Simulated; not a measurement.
Si2NH5: results and run times by method

Si2NH5 (SMILES N1[SiH2][SiH2]1) has 8 atoms, and is taken here as neutral and with spin multiplicity 1. A run at the CCSD(T)/def2-TZVPP level (185 basis functions) finished in 33 s, on 2 threads of an Arm Neoverse V1. Every run below took under a minute.

Neighbour distances: Si–Si 2.23 Å, Si–N 1.73 Å, Si–H 1.49 Å, N–H 1.01 Å. Single points, computed with an electronic-structure code. Settings: def2-TZVPP (185 functions). Each one ran with 2 threads of an Arm Neoverse V1.

Method     Energy (hartree)  Correlation energy (hartree)  HOMO–LUMO gap (eV)  Wall time  Notes
PBE-D4     −636.41072        –                             –                   2.0 s
r²SCAN-D4  −636.69404        –                             –                   4.7 s
B3LYP-D4   −636.83265        –                             –                   3.1 s
PBE0-D4    −636.47174        –                             6.67                3.0 s
ωB97M-V    −636.70480        –                             –                   9.5 s
CCSD(T)    −635.77262        −0.51197                      –                   33 s       11 frozen orbitals

With matching settings and hardware, r²SCAN-D4 took about 2.4 times as long as PBE-D4, ωB97M-V about 4.8 times and CCSD(T) about 16 times.

Neighbour distances at the start: Si–Si 2.75 Å, Si–N 1.63 to 1.71 Å, Si–H 1.42 to 1.53 Å, N–H 1.03 Å. Geometry optimisation, run with an electronic-structure code. Settings: def2-SVP (75 functions). PBE0 took 31 s on one NVIDIA H100 GPU and 1 thread of an AMD EPYC 7R13 (Zen 3). Result: energy −636.19357 hartree, dipole 1.44 D.

The CCSD(T)/def2-TZVPP run was launched with:
    dft run in.yaml --threads 2 --pin off --events-out ev --progress --plain --max-ram 4352MiB

Each time is the wall time of a single run on a host shared with other jobs, which makes it rough. Other jobs may have used the GPU too. The program was a development build of December 2026, and later builds may differ in speed. Unless noted, its times include a search for a lower state from other starts. The results hold for the settings shown, and need not be converged.
